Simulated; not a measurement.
# How long does CCSD(T) take for In2SiH3F?

In2SiH3F has 7 atoms, and is taken here as neutral and with spin multiplicity 1. A run at the CCSD(T)/def2-SVP level (99 basis functions) needed 45 s, on 1 thread of an Intel Xeon at 2.5 GHz (Skylake/Cascade Lake). Every run below took under a minute.

Neighbour distances: In–In 3.09 Å, In–Si 2.69 Å, In–F 2.16 to 2.25 Å, Si–H 1.50 Å. Single points, run with an electronic-structure code. Settings: core potential. Each one ran with 1 thread of an Intel Xeon at 2.5 GHz (Skylake/Cascade Lake).
- PBE0 (def2-TZVPD, 222 functions; also forces): 40 s; energy −771.31961 hartree, HOMO–LUMO gap 3.00 eV, dipole 3.82 D
- MP2 (def2-TZVPP, 215 functions; 14 frozen orbitals): 34 s; energy −769.59681 hartree, correlation energy −0.93464 hartree
- CCSD(T) (def2-SVP, 99 functions; 14 frozen orbitals): 45 s; energy −768.92226 hartree, correlation energy −0.49727 hartree

No ratio to PBE0/def2-TZVPD is drawn for MP2/def2-TZVPP or CCSD(T)/def2-SVP, since the runs differ in settings.

The CCSD(T)/def2-SVP run was launched with `dft run input.yaml --threads 1 --pin off --max-ram 2610MiB --events-out events.jsonl --progress --plain --runs-dir runs`.

Each time is the wall time of a single run on a host shared with other jobs, which makes it rough. The times of the program are those of a development build of December 2026. Unless noted, its times include a search for a lower state from other starts. Results belong to these settings; their convergence is not shown here.
